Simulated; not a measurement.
How long does CCSD(T) take for C2H8SSi2?

C2H8SSi2 (SMILES C=C[SiH2][SiH2]S) has 13 atoms, and is taken here as neutral and with spin multiplicity 1. A run at the CCSD(T)/def2-TZVPP level (300 basis functions) finished in 5.0 min, on 4 threads of an Arm Neoverse V1.

Neighbour distances include: Si–S 2.14 Å, Si–Si 2.34 Å, Si–C 1.86 Å, C–C 1.33 Å. Single points, computed with an electronic-structure code. Hardware for each run: 4 threads of an Arm Neoverse V1.

Method     Basis                       Energy (hartree)  Correlation energy (hartree)  HOMO–LUMO gap (eV)  Dipole (D)  Wall time  Notes
PBE-D4     def2-TZVPP (300 functions)  −1057.68844       –                             4.17                1.55        3.6 s      also forces
r²SCAN-D4  def2-TZVPP (300 functions)  −1058.13707       –                             4.62                1.61        7.5 s      also forces
PBE0-D4    def2-TZVPP (300 functions)  −1057.79177       –                             6.27                –           5.5 s
ωB97M-V    def2-TZVPP (300 functions)  −1058.14693       –                             10.36               1.61        19 s       also forces
ωB97X-V    def2-TZVPP (300 functions)  −1058.09126       –                             10.71               –           12 s
B2PLYP     def2-TZVPP (300 functions)  −1057.81663       –                             –                   –           9.5 s      17 frozen orbitals
MP2        def2-QZVPP (564 functions)  −1056.69955       −0.80731                      –                   –           53 s       17 frozen orbitals
CCSD(T)    def2-TZVPP (300 functions)  −1056.72033       −0.86066                      –                   –           5.0 min    17 frozen orbitals

On like hardware and at like settings, r²SCAN-D4/def2-TZVPP took about 2.1 times as long as PBE-D4/def2-TZVPP, and ωB97M-V/def2-TZVPP about 5.3 times. No ratio to PBE-D4/def2-TZVPP is drawn for the other higher levels, since the runs differ in settings.

The CCSD(T)/def2-TZVPP run was launched with:
    dft run in.yaml --threads 4 --pin off --events-out ev --progress --plain --max-ram 10444MiB

Times are wall-clock times, each measured once on a shared host, where other jobs can slow it. The program was a development build of December 2026, and later builds may differ in speed. Unless noted, its times include a search for a lower state from other starts. Results belong to these settings; their convergence is not shown here.
